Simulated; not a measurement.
# CH4BMgN at 2 levels of theory: results, times and hardware

CH4BMgN has 8 atoms, and is taken here as neutral and with spin multiplicity 1. A run at the r²SCAN-D4/def2-SVP level (80 basis functions) finished in 2.6 s, on 2 threads of an Intel Xeon at 2.5 GHz (Skylake/Cascade Lake).

Neighbour distances include: Mg–N 2.11 Å, Mg–C 2.19 Å, Mg–B 2.69 Å, C–N 1.16 Å. Single points, run with an electronic-structure code. Hardware for each run: 2 threads of an Intel Xeon at 2.5 GHz (Skylake/Cascade Lake).

| Method | Basis | Energy (hartree) | HOMO–LUMO gap (eV) | Wall time | Notes |
| --- | --- | --- | --- | --- | --- |
| r²SCAN-D4 | def2-SVP (80 functions) | −319.91171 | 5.60 | 2.6 s | no search from other starts |
| HF | STO-3G (28 functions) | −314.97151 | – | 0.33 s |  |

No ratio is drawn from the two times, since the runs differ in settings.

The r²SCAN-D4/def2-SVP run was launched with `dft run input.yaml --threads 2 --pin off --max-ram 4350MiB --events-out events.jsonl --progress --plain --runs-dir runs`.

Times are wall-clock times, each measured once on a host shared with other jobs, which makes it rough. The program was a development build of December 2026, and later builds may differ in speed. Unless noted, its times include a search for a lower state from other starts. The results hold for the settings shown, and need not be converged.
